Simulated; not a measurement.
CH8AlBOSi at 11 levels of theory: results, times and hardware

CH8AlBOSi (SMILES CB(O)[SiH2][AlH2]) has 13 atoms, and is taken here as neutral and with spin multiplicity 1. A run at the CCSD(T)/def2-TZVPP level (289 basis functions) took 3.1 min, on 4 threads of an Arm Neoverse V1.

Neighbour distances include: Al–Si 2.45 Å, B–Si 2.04 Å, B–O 1.36 Å, B–C 1.56 Å. Single points, run with an electronic-structure code. Each one ran with 4 threads of an Arm Neoverse V1.

Method      Basis                       Energy (hartree)  Correlation energy (hartree)  HOMO–LUMO gap (eV)  Dipole (D)  Wall time  Notes
LDA         def2-TZVPP (289 functions)  −671.55993        –                             3.10                –           1.6 s
revPBE-D4   def2-TZVPP (289 functions)  −674.88734        –                             3.27                –           2.5 s
B97M-V      def2-TZVPP (289 functions)  −674.88507        –                             3.57                –           12 s
r²SCAN-D4   def2-TZVPP (289 functions)  −674.88424        –                             3.65                0.62        5.5 s      also forces
HSE06-D4    def2-TZVPP (289 functions)  −674.59870        –                             4.26                –           4.2 s
PBE0-D4     def2-TZVPP (289 functions)  −674.62023        –                             5.02                –           3.6 s
r²SCAN0-D4  def2-TZVPP (289 functions)  −674.86144        –                             5.28                –           6.0 s
B2PLYP      def2-TZVPP (289 functions)  −674.66012        –                             –                   –           7.0 s      13 frozen orbitals
MP2         def2-QZVPP (551 functions)  −673.82776        −0.77384                      –                   –           30 s       13 frozen orbitals
RPA@PBE     def2-TZVPP (289 functions)  −674.24510        −1.27703                      –                   –           6.5 s      13 frozen orbitals
CCSD(T)     def2-TZVPP (289 functions)  −673.84370        −0.81219                      –                   –           3.1 min    13 frozen orbitals

On like hardware and at like settings, B2PLYP/def2-TZVPP took about 4.4 times as long as LDA/def2-TZVPP, RPA@PBE/def2-TZVPP about 4.1 times and CCSD(T)/def2-TZVPP about 120 times. No ratio to LDA/def2-TZVPP is drawn for r²SCAN-D4/def2-TZVPP or MP2/def2-QZVPP, since the runs differ in settings.

The CCSD(T)/def2-TZVPP run was launched with:
    dft run in.yaml --threads 4 --pin off --events-out ev --progress --plain --max-ram 10444MiB

Times are wall-clock times, each measured once on a shared host, where other jobs can slow it. The program was a development build of December 2026, and later builds may differ in speed. Unless noted, its times include a search for a lower state from other starts. Results belong to these settings; their convergence is not shown here.
